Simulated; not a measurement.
How long does PBE0 take for C5H15InS?

C5H15InS has 22 atoms, and is taken here with a charge of +1 and with spin multiplicity 2. A run at the PBE0-D4/def2-TZVP level (332 basis functions) needed 2.2 min, on 4 threads of an Arm Neoverse V2.

Neighbour distances: In–S 2.83 Å, In–C 2.20 to 2.21 Å, C–S 1.82 Å, C–H 1.11 Å. Single points, computed with an electronic-structure code. Settings: def2-TZVP (332 functions); unrestricted; no search from other starts; core potential. Each run used 4 threads of an Arm Neoverse V2.

Method   Energy (hartree)  Wall time  Notes
BLYP-D4  −787.53026        17 s       started from an earlier run
PBE-D4   −787.22376        15 s       started from an earlier run
PBE0-D4  −787.28380        2.2 min

No ratio to PBE-D4 is drawn for PBE0-D4, since the runs differ in settings.

The PBE0-D4 run was launched with:
    dft run in.yaml --threads 4 --pin off --events-out ev --progress --plain --max-ram 4787MiB

Each time is the wall time of a single run on a shared host, where other jobs can slow it. The program was a development build of December 2026, and later builds may differ in speed. Results belong to these settings; their convergence is not shown here.
